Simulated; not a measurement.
# How long does CCSD(T) take for CH3BClF?

CH3BClF (SMILES FCBCl) has 7 atoms, and is taken here as neutral and with spin multiplicity 1. A run at the CCSD(T)/def2-TZVPP level (177 basis functions) finished in 40 s, on 2 threads of an Arm Neoverse V1. Every run below took under a minute.

Neighbour distances include: B–Cl 1.73 Å, C–F 1.38 Å, B–C 1.56 Å, C–H 1.10 Å. Single points, computed with an electronic-structure code. Each one ran with 2 threads of an Arm Neoverse V1.

| Method | Basis | Energy (hartree) | Correlation energy (hartree) | HOMO–LUMO gap (eV) | Dipole (D) | Wall time | Notes |
| --- | --- | --- | --- | --- | --- | --- | --- |
| LDA | def2-TZVPP (177 functions) | −622.12228 | – | 4.53 | – | 1.1 s |  |
| BLYP-D4 | def2-TZVPP (177 functions) | −624.87120 | – | 4.74 | – | 1.9 s |  |
| B97M-V | def2-TZVPP (177 functions) | −624.76309 | – | 5.47 | – | 8.5 s |  |
| r²SCAN-D4 | def2-TZVPP (177 functions) | −624.79316 | – | 5.34 | 1.92 | 4.0 s | also forces |
| HSE06-D4 | def2-TZVPP (177 functions) | −624.56220 | – | 6.32 | – | 2.6 s |  |
| PBE0-D4 | def2-TZVPP (177 functions) | −624.57842 | – | 7.11 | – | 2.3 s |  |
| r²SCANh-D4 | def2-TZVPP (177 functions) | −624.78454 | – | 6.22 | – | 4.2 s |  |
| PBE-QIDH | def2-TZVPP (177 functions) | −624.46952 | – | – | – | 4.0 s | 8 frozen orbitals |
| MP2 | def2-QZVPP (331 functions) | −624.12916 | −0.76588 | – | – | 12 s | 8 frozen orbitals |
| RPA@PBE | def2-TZVPP (177 functions) | −624.44510 | −1.14659 | – | – | 3.8 s | 8 frozen orbitals |
| CCSD(T) | def2-TZVPP (177 functions) | −624.11166 | −0.76836 | – | – | 40 s | 8 frozen orbitals |

On like hardware and at like settings, PBE-QIDH/def2-TZVPP took about 3.8 times as long as LDA/def2-TZVPP, RPA@PBE/def2-TZVPP about 3.6 times and CCSD(T)/def2-TZVPP about 38 times. No ratio to LDA/def2-TZVPP is drawn for r²SCAN-D4/def2-TZVPP or MP2/def2-QZVPP, since the runs differ in settings.

The CCSD(T)/def2-TZVPP run was launched with `dft run in.yaml --threads 2 --pin off --events-out ev --progress --plain --max-ram 4352MiB`.

Each time is the wall time of a single run on a host shared with other jobs, which makes it rough. The program was a development build of December 2026, and later builds may differ in speed. Unless noted, its times include a search for a lower state from other starts. The results hold for the settings shown, and need not be converged.
